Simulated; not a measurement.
# C4H4ClN3: results and run times by method

C4H4ClN3 (SMILES Cc1nncnc1Cl) has 12 atoms, and is taken here as neutral and with spin multiplicity 1. A run at the r²SCAN-D4/def2-SVP level (136 basis functions) finished in 1.9 s, on 4 threads of an Arm Neoverse V1. Every run below took under ten seconds.

Neighbour distances include: C–Cl 1.71 Å, N–N 1.30 Å, C–N 1.31 to 1.33 Å, C–C 1.41 to 1.48 Å. Single points, computed with an electronic-structure code. Hardware for each run: 4 threads of an Arm Neoverse V1.
- r²SCAN-D4 (def2-SVP, 136 functions; no search from other starts): 1.9 s; energy −778.66062 hartree
- HF (STO-3G, 48 functions): 0.20 s; energy −767.68312 hartree

No ratio is drawn from the two times, since the runs differ in settings.

The r²SCAN-D4/def2-SVP run was launched with `dft run input.yaml --threads 4 --pin off --max-ram 7830MiB --events-out events.jsonl --progress --plain --runs-dir runs`.

Each time is the wall time of a single run on a host shared with other jobs, which makes it rough. The program was a development build of December 2026, and later builds may differ in speed. Unless noted, its times include a search for a lower state from other starts. The results hold for the settings shown, and need not be converged.
